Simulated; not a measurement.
# HfF4 at 2 levels of theory: results, times and hardware

The system is a crystal of composition HfF4. A run at the r²SCAN level (5 atoms, 8×8×8 k mesh) needed 23 s, on 1 thread of an Arm Neoverse V2.

Starting cell: 5 atoms, space group I-42m, edges of 4.210 Å, angles of 111.1°, 111.1° and 106.3°, 11.46 Å³ per atom. Relaxation of cell and atoms, run with an electronic-structure code. Further output: fields on a grid. Settings: plane waves to 420 eV with PAW; an 8×8×8 k mesh; no spin polarisation. PBE took 72 s on 1 thread of an Arm Neoverse V2. Result: relaxed volume 11.43 Å³/atom, gap 5.82 eV.

Another cell: 5 atoms, space group I-42m, edges of 4.205 Å, angles of 111°, 111° and 106.4°, 11.43 Å³ per atom. Single point with forces and stress, computed with an electronic-structure code. Settings: plane waves to 500 eV with PAW; an 8×8×8 k mesh; no spin polarisation. r²SCAN took 23 s on 1 thread of an Arm Neoverse V2. Result: gap 6.43 eV, pressure −6.1 GPa, largest force 0.061 eV/Å.

The r²SCAN run was launched with `dft run input.yaml --threads 1 --pin off --max-ram 2560MiB --backend cpu --events-out ev --progress --plain --runs-dir out`.

Each time is the wall time of a single run on a host shared with other jobs, which makes it rough. The program was a development build of December 2026, and later builds may differ in speed. Gaps are read on the k mesh, which can miss the band edges. The results hold for the settings shown, and need not be converged.
